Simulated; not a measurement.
# How long does PBE0 take for VBiO4?

VBiO4 has 6 atoms, and is taken here with a charge of +1 and with spin multiplicity 2. A run at the PBE0-D4/def2-TZVP level (219 basis functions) took 12 s, on 4 threads of an Arm Neoverse V1. Every run below took under a minute.

Neighbour distances: V–Bi 2.55 Å, Bi–O 2.18 Å, V–O 1.58 to 1.80 Å. Single points, run with an electronic-structure code. Settings: def2-TZVP (219 functions); unrestricted; no search from other starts; core potential. Each run used 4 threads of an Arm Neoverse V1.
- PBE-D4 (started from an earlier run): 5.5 s; energy −1459.01584 hartree
- r²SCAN-D4 (started from an earlier run): 14 s; energy −1459.41072 hartree
- PBE0-D4: 12 s; energy −1458.89851 hartree

No ratio to PBE-D4 is drawn for r²SCAN-D4 or PBE0-D4, because of different settings or a start from an earlier run.

The PBE0-D4 run was launched with `dft run in.yaml --threads 4 --pin off --events-out ev --progress --plain --max-ram 4787MiB`.

Times are wall-clock times, each measured once on a host shared with other jobs, which makes it rough. The program was a development build of December 2026, and later builds may differ in speed. The results hold for the settings shown, and need not be converged.
